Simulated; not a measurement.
# How long does HSE06 take for NaF?

The system is a periodic cell of composition NaF. A run at the HSE06 level (64 atoms, 1×1×1 shifted k mesh) finished in 18 s, on one NVIDIA GB300 GPU and 8 threads of an Arm Neoverse V2. Every run below took under a minute.

Cell: 64 atoms, space group P1, edges of 9.417, 9.417 and 9.260 Å, angles of 90°, 12.83 Å³ per atom. Single points with forces, populations and analysis of states, run with an electronic-structure code. Settings: plane waves to 420 eV with PAW; a 1×1×1 shifted k mesh; no spin polarisation; symmetry off. Each one ran with one NVIDIA GB300 GPU and 8 threads of an Arm Neoverse V2.
- PBE: 3.0 s; gap 6.10 eV, largest force 1.864 eV/Å
- HSE06: 18 s; gap 8.21 eV, largest force 1.812 eV/Å

No ratio is drawn from the two times, because of a GPU on a shared host. The gap is 2.11 eV wider with HSE06 than with PBE. The forces show that the atoms are well away from equilibrium.

The HSE06 run was launched with `dft run in.yaml --threads 8 --pin off --max-ram 76000MiB --runs-dir r --events-out ev --progress --plain --backend cuda --devices 0,`.

Each time is the wall time of a single run on a shared host, where other jobs can slow it. Other jobs may have used the GPU too. The times of the program are those of a development build of December 2026. Gaps are read on the k mesh, which can miss the band edges. The results hold for the settings shown, and need not be converged.
